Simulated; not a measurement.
# CH4O2SeSi at 8 levels of theory: results, times and hardware

CH4O2SeSi (SMILES O=C(O)[SiH2][SeH]) has 9 atoms, and is taken here as neutral and with spin multiplicity 1. A run at the CCSD(T)/def2-TZVPP level (239 basis functions) needed 3.4 min, on 4 threads of an Arm Neoverse V2. Every run below took under five minutes.

Neighbour distances include: Si–Se 2.27 Å, Si–C 1.92 Å, C–O 1.20 to 1.35 Å, Se–H 1.47 Å. Single points, run with an electronic-structure code. Each one ran with 4 threads of an Arm Neoverse V2.

| Method | Basis | Energy (hartree) | Correlation energy (hartree) | HOMO–LUMO gap (eV) | Dipole (D) | Wall time | Notes |
| --- | --- | --- | --- | --- | --- | --- | --- |
| PBE-D4 | def2-TZVPP (239 functions) | −2881.42963 | – | 3.90 | 1.69 | 2.3 s | also forces |
| r²SCAN-D4 | def2-TZVPP (239 functions) | −2882.00553 | – | 4.37 | 1.77 | 4.7 s | also forces |
| PBE0-D4 | def2-TZVPP (239 functions) | −2881.52974 | – | 6.11 | – | 3.1 s |  |
| ωB97M-V | def2-TZVPP (239 functions) | −2881.92014 | – | 10.36 | 1.73 | 12 s | also forces |
| ωB97X-V | def2-TZVPP (239 functions) | −2881.80498 | – | 10.64 | – | 8.0 s |  |
| B2PLYP | def2-TZVPP (239 functions) | −2881.50601 | – | – | – | 6.0 s | 17 frozen orbitals |
| MP2 | def2-QZVPP (450 functions) | −2880.27196 | −1.37669 | – | – | 21 s | 17 frozen orbitals |
| CCSD(T) | def2-TZVPP (239 functions) | −2879.91326 | −1.08277 | – | – | 3.4 min | 17 frozen orbitals |

With matching settings and hardware, r²SCAN-D4/def2-TZVPP took about 2.1 times as long as PBE-D4/def2-TZVPP, and ωB97M-V/def2-TZVPP about 5.1 times. No ratio to PBE-D4/def2-TZVPP is drawn for the other higher levels, since the runs differ in settings.

The CCSD(T)/def2-TZVPP run was launched with `dft run in.yaml --threads 4 --pin off --events-out ev --progress --plain --max-ram 10444MiB`.

Each time is the wall time of a single run on a shared host, where other jobs can slow it. The times of the program are those of a development build of December 2026. Unless noted, its times include a search for a lower state from other starts. The results hold for the settings shown, and need not be converged.
